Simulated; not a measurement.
# What r²SCAN and CCSD(T) cost for C4H5FGeN2

C4H5FGeN2 (SMILES Fc1cnc[c]([GeH3])n1) has 13 atoms, and is taken here as neutral and with spin multiplicity 1. A run at the CCSD(T)/def2-SVP level (155 basis functions) finished in 62 s, on 4 threads of an Arm Neoverse V1.

Neighbour distances include: Ge–C 1.97 Å, C–F 1.33 Å, C–N 1.31 to 1.35 Å, C–C 1.40 Å. Single points, run with an electronic-structure code. Each run used 4 threads of an Arm Neoverse V1.
- PBE0 (def2-SVPD, 221 functions; also forces): 8.7 s; energy −2440.58808 hartree, HOMO–LUMO gap 5.63 eV, dipole 1.29 D
- MP2 (def2-TZVPP, 335 functions; 16 frozen orbitals): 13 s; energy −2439.71551 hartree, correlation energy −1.51766 hartree
- CCSD(T) (def2-SVP, 155 functions; 16 frozen orbitals): 62 s; energy −2438.83589 hartree, correlation energy −1.32284 hartree

No ratio to PBE0/def2-SVPD is drawn for MP2/def2-TZVPP or CCSD(T)/def2-SVP, since the runs differ in settings.

Another geometry was used too. Neighbour distances include: Ge–C 1.95 Å, C–F 1.34 Å, C–N 1.31 to 1.33 Å, C–C 1.39 Å. Single point, run with an electronic-structure code. Settings: def2-SVP (155 functions); no search from other starts. r²SCAN-D4 took 2.7 s on 4 threads of an Arm Neoverse V1. Result: energy −2441.02781 hartree.

The CCSD(T)/def2-SVP run was launched with `dft run input.yaml --threads 4 --pin off --max-ram 7830MiB --events-out events.jsonl --progress --plain --runs-dir runs`.

Times are wall-clock times, each measured once on a host shared with other jobs, which makes it rough. The times of the program are those of a development build of December 2026. Unless noted, its times include a search for a lower state from other starts. Results belong to these settings; their convergence is not shown here.
